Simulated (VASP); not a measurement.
# The cost of calculations on FeSbS

The system is a crystal of composition FeSbS. A run at the r²SCAN level (12 atoms, 4×4×4 k mesh) took 49 min in VASP, with 1 MPI rank on an AMD EPYC (Zen 5).

Cell: 12 atoms, space group P2_1/c, edges of 6.020, 5.930 and 6.020 Å, angles of 90°, 112.1° and 90°, 16.59 Å³ per atom. Single points with forces and stress, computed with VASP 6.6.1.
- LDA (plane waves to 520 eV with PAW (Fe, S, Sb); 4×2×4 mesh; no spin polarisation): 2.7 min with 1 MPI rank on an Intel Xeon Platinum 8488C (Sapphire Rapids); gap 0.44 eV, pressure −7.9 GPa, largest force 0.408 eV/Å
- PBE+U (plane waves to 600 eV with PAW (Fe, S, Sb); 4×4×4 mesh; U = 4 eV on Fe; no spin polarisation): 5.6 min with 1 MPI rank on an Intel Xeon Platinum 8488C (Sapphire Rapids); gap 0.64 eV, pressure 0.8 GPa, largest force 0.533 eV/Å
- r²SCAN (plane waves to 660 eV with PAW (Fe, S, Sb); 4×4×4 mesh; spin-polarised; also populations): 49 min with 1 MPI rank on an AMD EPYC (Zen 5); gap 0.70 eV, pressure −1.5 GPa, largest force 0.446 eV/Å

No ratio to PBE+U is drawn for r²SCAN, since the runs differ in hardware and settings. The time of r²SCAN includes a first step with PBE, which took 14 min.

Each step of the r²SCAN run was launched with `mpirun -np 1 vasp_std > vasp.out`.

Times are wall-clock times, each measured once on a host shared with other jobs, which makes it rough. Gaps are read on the k mesh, which can miss the band edges. Some runs may not have reached the lowest state. Results belong to these settings; their convergence is not shown here.
